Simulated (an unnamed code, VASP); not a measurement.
# Si2C: results and run times by method

The system is a crystal of composition Si2C. A run at the HSE06 level (6 atoms, 6×6×2 k mesh) finished in 14 s in the unnamed code, on 4 threads of an Arm Neoverse V1.

Cell: 6 atoms, space group P3m1, edges of 3.218, 3.218 and 8.548 Å, angles of 90°, 90° and 120°, 12.77 Å³ per atom. Single points with forces and stress, computed with the unnamed code. Settings: no spin polarisation.
- PBE (plane waves to 420 eV with PAW; 6×6×2 mesh): 0.61 s on 4 threads of an Arm Neoverse V1; no gap, pressure 2.2 GPa, largest force 0.655 eV/Å
- r²SCAN (plane waves to 500 eV with PAW; 12×12×4 mesh; also bands on a path): 3.5 s on 4 threads of an Intel Xeon 6975P-C (Granite Rapids); no gap, pressure 0.0 GPa, largest force 0.002 eV/Å
- HSE06 (plane waves to 420 eV with PAW; 6×6×2 mesh; also fields on a grid): 14 s on 4 threads of an Arm Neoverse V1; no gap, pressure −1.2 GPa, largest force 0.672 eV/Å

No ratio to PBE is drawn for r²SCAN or HSE06, since the runs differ in hardware or settings.

Starting cell: 6 atoms, space group P3m1, edges of 3.212, 3.212 and 8.640 Å, angles of 90°, 90° and 120°, 12.87 Å³ per atom. Relaxation of cell and atoms, computed with VASP 6.6.1. Settings: plane waves to 660 eV with PAW (C, Si); a 12×12×4 k mesh; no spin polarisation; r²SCAN. Result: relaxed volume 12.75 Å³/atom, no gap.

The HSE06 run was launched with `dft run input.yaml --threads 4 --pin off --max-ram 4608MiB --backend cpu --events-out ev --progress --plain --runs-dir out`.

Times are wall-clock times, each measured once on a shared host, where other jobs can slow it. The times of the unnamed code are those of a development build of December 2026. Results belong to these settings; their convergence is not shown here.
